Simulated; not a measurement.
# The cost of calculations on CH2BIn

CH2BIn (SMILES C#[B-][InH+]) has 5 atoms, and is taken here as neutral and with spin multiplicity 1. A run at the r²SCAN-D4/def2-SVP level (64 basis functions) needed 0.80 s, on 1 thread of an Intel Xeon 6975P-C (Granite Rapids). Every run below took under ten seconds.

Neighbour distances: In–B 2.16 Å, B–C 1.31 Å, In–H 1.91 Å, C–H 1.06 Å. Single points, run with an electronic-structure code. Each one ran with 1 thread of an Intel Xeon 6975P-C (Granite Rapids).
- r²SCAN-D4 (def2-SVP, 64 functions; no search from other starts; core potential): 0.80 s; energy −254.12066 hartree, HOMO–LUMO gap 2.33 eV
- HF (STO-3G, 39 functions): 0.28 s; energy −5745.58951 hartree

No cost ratio is given, since the runs differ in settings.

The r²SCAN-D4/def2-SVP run was launched with `dft run input.yaml --threads 1 --pin off --max-ram 2610MiB --events-out events.jsonl --progress --plain --runs-dir runs`.

Each time is the wall time of a single run on a shared host, where other jobs can slow it. The times of the program are those of a development build of December 2026. Unless noted, its times include a search for a lower state from other starts. Results belong to these settings; their convergence is not shown here.
